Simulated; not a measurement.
# CrN2H4 at 12 levels of theory: results, times and hardware

CrN2H4 has 7 atoms, and is taken here as neutral and with spin multiplicity 1. A run at the CCSD(T)/def2-TZVPP level (182 basis functions) took 2.2 min, on 2 threads of an Intel Xeon Platinum 8375C (Ice Lake), building on an earlier run. Every run below took under five minutes.

Neighbour distances: Cr–N 1.80 Å, N–H 1.01 to 1.02 Å. Single points, computed with an electronic-structure code. Settings: no search from other starts; started from an earlier run. Each run used 2 threads of an Intel Xeon Platinum 8375C (Ice Lake).

| Method | Basis | Energy (hartree) | Correlation energy (hartree) | HOMO–LUMO gap (eV) | Wall time | Notes |
| --- | --- | --- | --- | --- | --- | --- |
| PBE-D4 | def2-TZVP (131 functions) | −1156.00464 | – | 0.03 | 5.5 s |  |
| revPBE-D4 | def2-TZVP (131 functions) | −1156.24324 | – | 0.14 | 5.5 s |  |
| B97M-V | def2-TZVP (131 functions) | −1156.08513 | – | 1.23 | 14 s |  |
| r²SCAN-D4 | def2-TZVP (131 functions) | −1156.26179 | – | 0.81 | 8.0 s |  |
| HF | def2-TZVP (131 functions) | −1154.45248 | – | 10.92 | 3.4 s |  |
| B3LYP-D4 | def2-TZVP (131 functions) | −1156.38941 | – | 2.96 | 5.5 s |  |
| HSE06-D4 | def2-TZVP (131 functions) | −1155.98531 | – | 2.76 | 6.0 s |  |
| PBE0-D4 | def2-TZVP (131 functions) | −1155.99900 | – | 3.56 | 4.8 s |  |
| PBE-QIDH | def2-TZVP (131 functions) | −1155.81127 | – | – | 5.5 s | 7 frozen orbitals |
| MP2 | def2-TZVP (131 functions) | −1155.28817 | −0.83569 | – | 8.5 s | 7 frozen orbitals |
| RPA@PBE | def2-TZVP (131 functions) | −1155.73572 | −1.40653 | – | 11 s | 7 frozen orbitals |
| CCSD(T) | def2-TZVPP (182 functions) | −1155.46599 | −1.00618 | – | 2.2 min | 7 frozen orbitals |

No ratio to PBE-D4/def2-TZVP is drawn for the higher levels, because of different settings or a start from an earlier run. The T1 diagnostic reaches 0.061, so coupled cluster is less dependable here than usual.

The CCSD(T)/def2-TZVPP run was launched with `dft run in.yaml --threads 2 --pin off --events-out ev --progress --plain --max-ram 4352MiB`.

Times are wall-clock times, each measured once on a shared host, where other jobs can slow it. The program was a development build of December 2026, and later builds may differ in speed. The results hold for the settings shown, and need not be converged.
